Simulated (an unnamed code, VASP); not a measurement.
Cd16S16O at 5 levels of theory: results, times and hardware

The system is a supercell of composition Cd16S16O with a charge of −2 per cell. A run at the HSE06 level (33 atoms, 1×1×1 shifted k mesh) took 1.9 min in the unnamed code, on 8 threads of an Arm Neoverse V2.

Cell: 33 atoms, edges of 8.328, 8.328 and 13.535 Å, angles of 90°, 90° and 120°, 24.63 Å³ per atom. Single points with forces, computed with the unnamed code. Settings: no spin polarisation. Hardware for each run: 8 threads of an Arm Neoverse V2.

Method  Basis                         k mesh         Gap (eV)  Largest force (eV/Å)  Wall time
LDA     PAW (an earlier set), 420 eV  1×1×1 shifted  1.90      0.308                 8.0 s
PBE     PAW (an earlier set), 420 eV  2×2×2 shifted  1.35      0.239                 28 s
r²SCAN  PAW (an earlier set), 500 eV  1×1×1 shifted  2.39      0.191                 12 s
HSE06   PAW (an earlier set), 420 eV  1×1×1 shifted  3.18      0.238                 1.9 min

At the same numerical settings on the same kind of machine, HSE06 took about 14 times as long as LDA. No ratio to LDA is drawn for r²SCAN, since the runs differ in settings. The gap is 1.28 eV wider with HSE06 than with LDA.

Cell: 33 atoms, edges of 8.328, 8.328 and 13.535 Å, angles of 90°, 90° and 120°, 24.63 Å³ per atom. Its atoms' positions may differ from those above. Single points with forces and stress, run with VASP 6.6.1. Settings: plane waves to 520 eV with PAW (Cd, O, S); a 1×1×1 k mesh; no spin polarisation.

Method  Largest force (eV/Å)  Hardware                                             Notes
PBE     0.160                 1 MPI rank, Intel Xeon
PBE0    1.043                 1 × NVIDIA H100 + 1 MPI rank, AMD EPYC 7R13 (Zen 3)  PRECFOCK = Fast

The HSE06 run was launched with:
    dft run input.yaml --threads 8 --pin off --max-ram 19783MiB --backend cpu --events-out ev --progress --plain --runs-dir out

Times are wall-clock times, each measured once on a host shared with other jobs, which makes it rough. The unnamed code was a development build of December 2026, and later builds may differ in speed. Gaps lie between the cell's highest filled and lowest empty level on the k mesh. The 1×1×1 mesh is coarse, and a denser one would cost more. Results belong to these settings; their convergence is not shown here.
